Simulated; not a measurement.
# Hg3S2: results and run times by method

Hg3S2 has 5 atoms, and is taken here as neutral and with spin multiplicity 1. A run at the CCSD(T)/def2-SVP level (132 basis functions) took 75 s, on 4 threads of an Arm Neoverse V2, building on an earlier run. Every run below took under five minutes.

Neighbour distances: Hg–Hg 2.99 Å, Hg–S 2.61 to 2.78 Å, S–S 2.33 Å. Single points, run with an electronic-structure code. Settings: no search from other starts; core potential; started from an earlier run. Hardware for each run: 4 threads of an Arm Neoverse V2.
- LDA (def2-TZVP, 203 functions): 3.0 s; energy −1253.53831 hartree
- PBE-D4 (def2-TZVP, 203 functions): 8.0 s; energy −1256.69440 hartree
- r²SCAN-D4 (def2-TZVP, 203 functions): 10 s; energy −1257.05201 hartree, HOMO–LUMO gap 0.05 eV
- PBE0-D4 (def2-TZVP, 203 functions): 7.5 s; energy −1256.61546 hartree, HOMO–LUMO gap 1.46 eV
- MP2 (def2-TZVP, 203 functions; 10 frozen orbitals): 5.0 s; energy −1254.35455 hartree, correlation energy −1.73356 hartree
- CCSD(T) (def2-SVP, 132 functions; 10 frozen orbitals): 75 s; energy −1253.70583 hartree, correlation energy −1.37716 hartree

No ratio to PBE-D4/def2-TZVP is drawn for the higher levels, because of different settings or a start from an earlier run.

The CCSD(T)/def2-SVP run was launched with `dft run in.yaml --threads 4 --pin off --events-out ev --progress --plain --max-ram 4787MiB`.

Each time is the wall time of a single run on a shared host, where other jobs can slow it. The times of the program are those of a development build of December 2026. Results belong to these settings; their convergence is not shown here.
